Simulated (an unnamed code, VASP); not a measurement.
# PtHg2Sb2 at 2 levels of theory: results, times and hardware

The system is a crystal of composition PtHg2Sb2. A relaxation of cell and atoms at the r²SCAN+rVV10 level (10 atoms, 6×6×2 k mesh) took 97 s in the unnamed code, on 4 threads of an Arm Neoverse V1.

Starting cell: 10 atoms, space group P6_3/mmc, edges of 4.029, 4.029 and 17.115 Å, angles of 90°, 90° and 120°, 24.06 Å³ per atom. Relaxation of cell and atoms, run with the unnamed code. Settings: plane waves to 500 eV with PAW; a 6×6×2 k mesh; no spin polarisation. r²SCAN+rVV10 took 97 s on 4 threads of an Arm Neoverse V1. Result: relaxed volume 24.51 Å³/atom, no gap.

The cell is the same as at the start above. Single point with forces, stress and fields on a grid, run with VASP 6.6.1. Settings: plane waves to 500 eV with PAW (Hg, Pt, Sb); a 6×6×2 k mesh; no spin polarisation; PBEsol with 1 MPI rank on an AMD EPYC (Zen 5). Result: no gap, pressure 0.5 GPa, largest force 0.073 eV/Å.

The r²SCAN+rVV10 run was launched with `dft run input.yaml --threads 4 --pin off --max-ram 4608MiB --backend cpu --events-out ev --progress --plain --runs-dir out`.

Times are wall-clock times, each measured once on a host shared with other jobs, which makes it rough. The unnamed code was a development build of December 2026, and later builds may differ in speed. Results belong to these settings; their convergence is not shown here.
